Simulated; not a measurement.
# What LDA and CCSD(T) cost for C2H6BN

C2H6BN (SMILES BC=NC) has 10 atoms, and is taken here as neutral and with spin multiplicity 1. A run at the CCSD(T)/def2-TZVPP level (208 basis functions) finished in 54 s, on 2 threads of an Arm Neoverse V2. Every run below took under a minute.

Neighbour distances: C–N 1.28 to 1.43 Å, B–C 1.55 Å, C–H 1.09 to 1.10 Å, B–H 1.19 to 1.20 Å. Single points, computed with an electronic-structure code.

| Method | Basis | Energy (hartree) | Correlation energy (hartree) | HOMO–LUMO gap (eV) | Wall time | Hardware | Notes |
| --- | --- | --- | --- | --- | --- | --- | --- |
| LDA | def2-TZVPP (208 functions) | −157.92530 | – | 2.31 | 1.1 s | 2 threads, Arm Neoverse V2 |  |
| BLYP-D4 | def2-TZVPP (208 functions) | −159.36832 | – | 2.56 | 2.0 s | 2 threads, Arm Neoverse V2 |  |
| B97M-V | def2-TZVPP (208 functions) | −159.42744 | – | 3.25 | 7.5 s | 2 threads, Arm Neoverse V2 |  |
| r²SCAN-D4 | def2-TZVPP (208 functions) | −159.32308 | – | – | 3.2 s | 2 threads, AMD EPYC 7B13 (Zen 3) |  |
| HSE06-D4 | def2-TZVPP (208 functions) | −159.21604 | – | 4.17 | 2.1 s | 2 threads, Arm Neoverse V2 |  |
| LC-ωPBE | def2-TZVPP (208 functions) | −159.30970 | – | 10.01 | 2.1 s | 2 threads, Arm Neoverse V2 |  |
| PBE0-D4 | def2-TZVPP (208 functions) | −159.22607 | – | 4.96 | 2.0 s | 2 threads, Arm Neoverse V2 |  |
| PBE-QIDH | def2-TZVPP (208 functions) | −159.19560 | – | – | 4.4 s | 2 threads, Arm Neoverse V2 | 4 frozen orbitals |
| MP2 | def2-QZVPP (408 functions) | −159.05373 | −0.67506 | – | 18 s | 2 threads, Arm Neoverse V2 | 4 frozen orbitals |
| RPA@PBE | def2-TZVPP (208 functions) | −159.40583 | −1.07501 | – | 4.8 s | 2 threads, Arm Neoverse V2 | 4 frozen orbitals |
| CCSD(T) | def2-TZVPP (208 functions) | −159.07206 | −0.70085 | – | 54 s | 2 threads, Arm Neoverse V2 | 4 frozen orbitals |

At the same numerical settings on the same kind of machine, PBE-QIDH/def2-TZVPP took about 4.2 times as long as LDA/def2-TZVPP, RPA@PBE/def2-TZVPP about 4.5 times and CCSD(T)/def2-TZVPP about 51 times. No ratio to LDA/def2-TZVPP is drawn for r²SCAN-D4/def2-TZVPP or MP2/def2-QZVPP, since the runs differ in hardware or settings.

The CCSD(T)/def2-TZVPP run was launched with `dft run in.yaml --threads 2 --pin off --events-out ev --progress --plain --max-ram 4352MiB`.

Each time is the wall time of a single run on a host shared with other jobs, which makes it rough. The times of the program are those of a development build of December 2026. Unless noted, its times include a search for a lower state from other starts. Results belong to these settings; their convergence is not shown here.
